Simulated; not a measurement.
# SiSbF: results and run times by method

SiSbF (SMILES F[Si]#[Sb]) has 3 atoms, and is taken here as neutral and with spin multiplicity 1. A run at the CCSD(T)/def2-TZVPP level (123 basis functions) finished in 6.0 s, on 2 threads of an Intel Xeon 6975P-C (Granite Rapids). Every run below took under ten seconds.

Neighbour distances: Si–Sb 2.25 Å, Si–F 1.59 Å. Single points, run with an electronic-structure code. Settings: core potential. Each one ran with 2 threads of an Intel Xeon 6975P-C (Granite Rapids).

| Method | Basis | Energy (hartree) | Correlation energy (hartree) | HOMO–LUMO gap (eV) | Dipole (D) | Wall time | Notes |
| --- | --- | --- | --- | --- | --- | --- | --- |
| PBE0 | def2-TZVPD (139 functions) | −629.43867 | – | 3.59 | 0.26 | 1.7 s | also forces |
| CCSD(T) | def2-TZVPP (123 functions) | −628.39985 | −0.72002 | – | – | 6.0 s | 10 frozen orbitals |

No cost ratio is given, since the runs differ in settings.

Another geometry was used too. Neighbour distances: Si–Sb 2.31 Å, Si–F 1.62 Å. Single point, computed with an electronic-structure code. Settings: def2-SVP (58 functions); no search from other starts; core potential. r²SCAN-D4 took 0.56 s on 2 threads of an Intel Xeon 6975P-C (Granite Rapids). Result: energy −629.43507 hartree, HOMO–LUMO gap 2.17 eV.

The CCSD(T)/def2-TZVPP run was launched with `dft run input.yaml --threads 2 --pin off --max-ram 4350MiB --events-out events.jsonl --progress --plain --runs-dir runs`.

Times are wall-clock times, each measured once on a shared host, where other jobs can slow it. The program was a development build of December 2026, and later builds may differ in speed. Unless noted, its times include a search for a lower state from other starts. Results belong to these settings; their convergence is not shown here.
